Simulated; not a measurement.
# SnTe2 at 6 levels of theory: results, times and hardware

SnTe2 has 3 atoms, and is taken here with a charge of −1 and with spin multiplicity 2. A run at the CCSD(T)/def2-SVPD level (102 basis functions) took 17 s, on 4 threads of an Arm Neoverse V2, building on an earlier run. Every run below took under a minute.

Neighbour distances: Te–Te 2.76 Å, Sn–Te 2.72 Å. Single points, computed with an electronic-structure code. Settings: unrestricted; no search from other starts; core potential; started from an earlier run. Hardware for each run: 4 threads of an Arm Neoverse V2.

| Method | Basis | Energy (hartree) | Correlation energy (hartree) | Wall time | Notes |
| --- | --- | --- | --- | --- | --- |
| PBE-D4 | def2-TZVPD (174 functions) | −750.48568 | – | 3.7 s | also forces |
| r²SCAN-D4 | def2-TZVPD (174 functions) | −750.78078 | – | 8.0 s |  |
| BHLYP-D4 | def2-TZVPD (174 functions) | −750.30790 | – | 15 s |  |
| LC-ωPBE | def2-TZVPD (174 functions) | −750.55483 | – | 10 s |  |
| PBE0-D4 | def2-TZVPD (174 functions) | −750.51962 | – | 5.5 s |  |
| CCSD(T) | def2-SVPD (102 functions) | −747.82880 | −0.37086 | 17 s | 12 frozen orbitals |

No ratio to PBE-D4/def2-TZVPD is drawn for the higher levels, since the runs differ in settings.

The CCSD(T)/def2-SVPD run was launched with `dft run in.yaml --threads 4 --pin off --events-out ev --progress --plain --max-ram 3916MiB`.

Each time is the wall time of a single run on a host shared with other jobs, which makes it rough. The times of the program are those of a development build of December 2026. Results belong to these settings; their convergence is not shown here.
